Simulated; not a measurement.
# What HF and r²SCAN cost for CH3LiOS

CH3LiOS has 7 atoms, and is taken here as neutral and with spin multiplicity 1. A run at the r²SCAN-D4/def2-SVP level (70 basis functions) finished in 1.4 s, on 2 threads of an Arm Neoverse V1. Every run below took under ten seconds.

Neighbour distances include: C–S 1.61 Å, Li–S 2.39 Å, C–O 1.33 Å, Li–C 2.44 Å. Single points, computed with an electronic-structure code. Each run used 2 threads of an Arm Neoverse V1.
- r²SCAN-D4 (def2-SVP, 70 functions; no search from other starts): 1.4 s; energy −520.47205 hartree
- HF (STO-3G, 27 functions): 0.10 s; energy −513.45445 hartree

No cost ratio is given, since the runs differ in settings.

The r²SCAN-D4/def2-SVP run was launched with `dft run input.yaml --threads 2 --pin off --max-ram 4350MiB --events-out events.jsonl --progress --plain --runs-dir runs`.

Each time is the wall time of a single run on a host shared with other jobs, which makes it rough. The program was a development build of December 2026, and later builds may differ in speed. Unless noted, its times include a search for a lower state from other starts. Results belong to these settings; their convergence is not shown here.
